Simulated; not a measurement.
How long does full CI take for GaAl?

GaAl has 2 atoms, and is taken here with a charge of +1 and with spin multiplicity 4, which need not be its ground state. A run at the full CI/aug-cc-pVDZ level (63 basis functions) took 2.5 min, on 1 thread of an Arm Neoverse V2. Every run below took under five minutes.

No bond of normal length joins Al and Ga, which come within 3.24 Å. Single points, computed with an electronic-structure code. Each one ran with 1 thread of an Arm Neoverse V2.

Method    Basis                       Energy (hartree)  Correlation energy (hartree)  Wall time  Notes
PBE       aug-cc-pVDZ (63 functions)  −2166.41321       –                             9.5 s      unrestricted
B97M-V    aug-cc-pVDZ (63 functions)  −2166.40247       –                             45 s       unrestricted
r²SCAN    aug-cc-pVDZ (63 functions)  −2166.79920       –                             25 s       unrestricted
HF        aug-cc-pVDZ (63 functions)  −2164.80476       –                             2.8 s      unrestricted
B3LYP     aug-cc-pVDZ (63 functions)  −2166.90534       –                             4.9 s      unrestricted
PBE0      aug-cc-pVDZ (63 functions)  −2166.47270       –                             5.5 s      unrestricted
ωB97M-V   aug-cc-pVDZ (63 functions)  −2166.70721       –                             18 s       unrestricted
B2PLYP    aug-cc-pVDZ (63 functions)  −2166.30551       –                             6.0 s      19 frozen orbitals; unrestricted
MP2       cc-pVDZ (45 functions)      −2164.83829       −0.03547                      2.5 s      19 frozen orbitals; unrestricted; also forces
RPA@PBE   aug-cc-pVDZ (63 functions)  −2164.90947       −0.13814                      14 s       19 frozen orbitals; unrestricted
CCSD(T)   aug-cc-pVDZ (63 functions)  −2164.86247       −0.05771                      19 s       19 frozen orbitals; unrestricted
CCSDT(Q)  aug-cc-pVDZ (63 functions)  −2164.86419       −0.05942                      40 s       19 frozen orbitals; unrestricted
full CI   aug-cc-pVDZ (63 functions)  −2164.86410       –                             2.5 min    19 frozen orbitals; restricted open-shell

No ratio to PBE/aug-cc-pVDZ is drawn for the higher levels, because of different settings or searches for a lower state. CCSDT(Q)/aug-cc-pVDZ lies 1.72 millihartree below CCSD(T)/aug-cc-pVDZ. The T1 diagnostic reaches 0.069, so coupled cluster is less dependable here than usual.

The full CI/aug-cc-pVDZ run was launched with:
    dft run in.yaml --threads 1 --pin off --events-out ev --progress --plain --max-ram 2393MiB

Times are wall-clock times, each measured once on a host shared with other jobs, which makes it rough. The times of the program are those of a development build of December 2026. Unless noted, its times include a search for a lower state from other starts. The results hold for the settings shown, and need not be converged.
